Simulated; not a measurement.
The cost of calculations on CuTe2

The system is a crystal of composition CuTe2. A relaxation of cell and atoms at the r²SCAN level (3 atoms, 6×6×4 k mesh) needed 2.3 min, on 1 thread of an Intel Xeon at 2.7 GHz. Every run below took under five minutes.

Starting cell: 3 atoms, space group C2/m, edges of 4.163, 4.163 and 5.151 Å, angles of 90°, 90° and 60.2°, 25.81 Å³ per atom. Relaxation of cell and atoms, run with an electronic-structure code. Settings: plane waves to 500 eV with PAW; a 6×6×4 k mesh; no spin polarisation. r²SCAN took 2.3 min on 1 thread of an Intel Xeon at 2.7 GHz. Result: relaxed volume 24.55 Å³/atom, no gap.

Starting cell: 3 atoms, space group P-3m1, edges of 4.127, 4.127 and 5.050 Å, angles of 90°, 90° and 60°, 24.84 Å³ per atom. Relaxation of cell and atoms, computed with an electronic-structure code. Settings: plane waves to 420 eV with PAW; a 6×6×4 k mesh; no spin polarisation. PBEsol took 39 s on 1 thread of an Arm Neoverse V2. Result: relaxed volume 22.76 Å³/atom, no gap.

The r²SCAN run was launched with:
    dft run input.yaml --threads 1 --pin off --max-ram 2560MiB --backend cpu --events-out ev --progress --plain --runs-dir out

Times are wall-clock times, each measured once on a shared host, where other jobs can slow it. The times of the program are those of a development build of December 2026. The results hold for the settings shown, and need not be converged.
